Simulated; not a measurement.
# C4Sc at 3 levels of theory: results, times and hardware

C4Sc has 5 atoms, and is taken here with a charge of −1 and with spin multiplicity 1. A run at the PBE0-D4/def2-TZVPD level (196 basis functions) took 2.4 s, on 4 threads of an Intel Xeon 6975P-C (Granite Rapids). Every run below took under ten seconds.

Neighbour distances: Sc–C 2.17 to 2.25 Å, C–C 1.27 to 1.38 Å. Single points, computed with an electronic-structure code. Settings: def2-TZVPD (196 functions); no search from other starts. Hardware for each run: 4 threads of an Intel Xeon 6975P-C (Granite Rapids).
- PBE-D4 (started from an earlier run): 1.4 s; energy −912.62240 hartree
- r²SCAN-D4 (started from an earlier run): 3.2 s; energy −912.89846 hartree, HOMO–LUMO gap 0.02 eV
- PBE0-D4: 2.4 s; energy −912.64051 hartree, HOMO–LUMO gap 1.37 eV

No ratio to PBE-D4 is drawn for r²SCAN-D4 or PBE0-D4, because of different settings or a start from an earlier run. The highest filled level lies above zero in at least one run, where the extra charge is then held only by the finite basis.

The PBE0-D4 run was launched with `dft run in.yaml --threads 4 --pin off --events-out ev --progress --plain --max-ram 8704MiB`.

Each time is the wall time of a single run on a host shared with other jobs, which makes it rough. The program was a development build of December 2026, and later builds may differ in speed. The results hold for the settings shown, and need not be converged.
